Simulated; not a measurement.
# The cost of calculations on CH8GaNSi

CH8GaNSi (SMILES N[CH2][GaH][SiH3]) has 12 atoms, and is taken here as neutral and with spin multiplicity 1. A run at the CCSD(T)/def2-TZVPP level (264 basis functions) took 3.3 min, on 4 threads of an Arm Neoverse V2.

Neighbour distances include: Ga–Si 2.42 Å, Ga–C 1.98 Å, C–N 1.46 Å, Ga–H 1.58 Å. Single points, run with an electronic-structure code. Each run used 4 threads of an Arm Neoverse V2.

| Method | Basis | Energy (hartree) | Correlation energy (hartree) | HOMO–LUMO gap (eV) | Dipole (D) | Wall time | Notes |
| --- | --- | --- | --- | --- | --- | --- | --- |
| PBE-D4 | def2-TZVPP (264 functions) | −2311.46927 | – | 2.75 | 1.65 | 2.8 s | also forces |
| r²SCAN-D4 | def2-TZVPP (264 functions) | −2311.94031 | – | 3.23 | 1.64 | 5.0 s | also forces |
| PBE0-D4 | def2-TZVPP (264 functions) | −2311.55101 | – | 4.94 | – | 3.6 s |  |
| ωB97M-V | def2-TZVPP (264 functions) | −2311.84814 | – | 8.94 | 1.64 | 13 s | also forces |
| ωB97X-V | def2-TZVPP (264 functions) | −2311.78471 | – | 9.27 | – | 9.0 s |  |
| B2PLYP | def2-TZVPP (264 functions) | −2311.46003 | – | – | – | 6.0 s | 16 frozen orbitals |
| MP2 | def2-QZVPP (513 functions) | −2310.26495 | −1.03723 | – | – | 25 s | 16 frozen orbitals |
| CCSD(T) | def2-TZVPP (264 functions) | −2310.00245 | −0.82870 | – | – | 3.3 min | 16 frozen orbitals |

With matching settings and hardware, r²SCAN-D4/def2-TZVPP took about 1.8 times as long as PBE-D4/def2-TZVPP, and ωB97M-V/def2-TZVPP about 4.7 times. No ratio to PBE-D4/def2-TZVPP is drawn for the other higher levels, since the runs differ in settings.

Neighbour distances at the start include: Ga–Si 2.43 Å, Ga–C 2.00 Å, C–N 1.46 Å, Ga–H 1.59 Å. Geometry optimisations, run with an electronic-structure code. Settings: def2-SVP (118 functions). Hardware for each run: 1 thread of an Arm Neoverse V2.

| Method | Energy (hartree) | Dipole (D) | Wall time |
| --- | --- | --- | --- |
| PBE-D4 | −2311.00473 | 2.06 | 25 s |
| r²SCAN-D4 | −2311.48157 | 2.02 | 86 s |
| PBE0-D4 | −2311.09117 | 1.99 | 1.9 min |

No ratio to PBE-D4 is drawn for r²SCAN-D4 or PBE0-D4, because of possibly different numbers of steps.

The CCSD(T)/def2-TZVPP run was launched with `dft run in.yaml --threads 4 --pin off --events-out ev --progress --plain --max-ram 10444MiB`.

Times are wall-clock times, each measured once on a host shared with other jobs, which makes it rough. The program was a development build of December 2026, and later builds may differ in speed. Unless noted, its times include a search for a lower state from other starts. The results hold for the settings shown, and need not be converged.
